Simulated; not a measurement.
Timings for In8N8H22: PBE and PBE0

In8N8H22 has 38 atoms, and is taken here as neutral and with spin multiplicity 3, which need not be its ground state. A run at the PBE0-D4/def2-TZVP level (780 basis functions) took 33 s, on one NVIDIA H100 GPU and 2 threads of an AMD EPYC 7R13 (Zen 3). Every run below took under a minute.

Neighbour distances: In–N 2.17 to 2.27 Å, In–H 1.74 to 1.76 Å, N–H 1.03 to 1.04 Å. Single points, run with an electronic-structure code. Settings: def2-TZVP (780 functions); unrestricted; no search from other starts; density fitting; core potential. Each one ran with one NVIDIA H100 GPU and 2 threads of an AMD EPYC 7R13 (Zen 3).

Method   Energy (hartree)  Wall time  Notes
PBE-D4   −1972.16709       24 s       started from an earlier run
PBE0-D4  −1972.15811       33 s

No cost ratio is given, since the runs differ in settings.

The PBE0-D4 run was launched with:
    dft run in.yaml --threads 2 --pin off --events-out ev --progress --plain --max-ram 22528MiB --backend cuda --devices 0, --max-vram 18GiB

Each time is the wall time of a single run on a host shared with other jobs, which makes it rough. Other jobs may have used the GPU too. The times of the program are those of a development build of December 2026. The results hold for the settings shown, and need not be converged.
